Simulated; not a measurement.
# PtSe: results and run times by method

The system is a crystal of composition PtSe. A run at the r²SCAN level (4 atoms, 16×16×16 k mesh) finished in 3.2 min, on 4 threads of an AMD EPYC (Zen 3).

Cell: 4 atoms, space group I4/mmm, edges of 5.775 Å, angles of 140.4°, 140.4° and 57.2°, 19.39 Å³ per atom. Single points with forces, stress, bands on a path, DOS, Bader charges and populations, run with an electronic-structure code. Settings: a 16×16×16 k mesh; no spin polarisation. Hardware for each run: 4 threads of an AMD EPYC (Zen 3).

| Method | Basis | Gap (eV) | Pressure (GPa) | Largest force (eV/Å) | Wall time | Notes |
| --- | --- | --- | --- | --- | --- | --- |
| PBE-D3(BJ) | PAW, 420 eV | none | 0.0 | 0.000 | 2.0 min | also fields on a grid |
| PBEsol | PAW, 420 eV | none | −1.6 | 0.335 | 1.7 min |  |
| r²SCAN | PAW, 500 eV | none | 1.7 | 0.406 | 3.2 min | also fields on a grid |

No ratio to PBE-D3(BJ) is drawn for r²SCAN, since the runs differ in settings.

The r²SCAN run was launched with `dft run input.yaml --threads 4 --pin off --max-ram 8192MiB --backend cpu --events-out ev --progress --plain --runs-dir out`.

Each time is the wall time of a single run on a host shared with other jobs, which makes it rough. The program was a development build of December 2026, and later builds may differ in speed. The results hold for the settings shown, and need not be converged.
